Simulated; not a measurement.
# What HF and r²SCAN cost for CH2AlS2

CH2AlS2 (SMILES [C]1[S][AlH2-][S]1) has 6 atoms, and is taken here with a charge of −1 and with spin multiplicity 1. A run at the r²SCAN-D4/def2-SVPD level (114 basis functions) finished in 1.9 s, on 2 threads of an Arm Neoverse V1. Every run below took under ten seconds.

Neighbour distances: Al–S 2.27 Å, C–S 1.74 Å, Al–H 1.57 Å. Single points, run with an electronic-structure code. Each run used 2 threads of an Arm Neoverse V1.

| Method | Basis | Energy (hartree) | Wall time | Notes |
| --- | --- | --- | --- | --- |
| r²SCAN-D4 | def2-SVPD (114 functions) | −1077.72975 | 1.9 s | no search from other starts |
| HF | STO-3G (34 functions) | −1063.78974 | 0.12 s |  |

No cost ratio is given, since the runs differ in settings.

The r²SCAN-D4/def2-SVPD run was launched with `dft run input.yaml --threads 2 --pin off --max-ram 4350MiB --events-out events.jsonl --progress --plain --runs-dir runs`.

Each time is the wall time of a single run on a shared host, where other jobs can slow it. The times of the program are those of a development build of December 2026. Unless noted, its times include a search for a lower state from other starts. The results hold for the settings shown, and need not be converged.
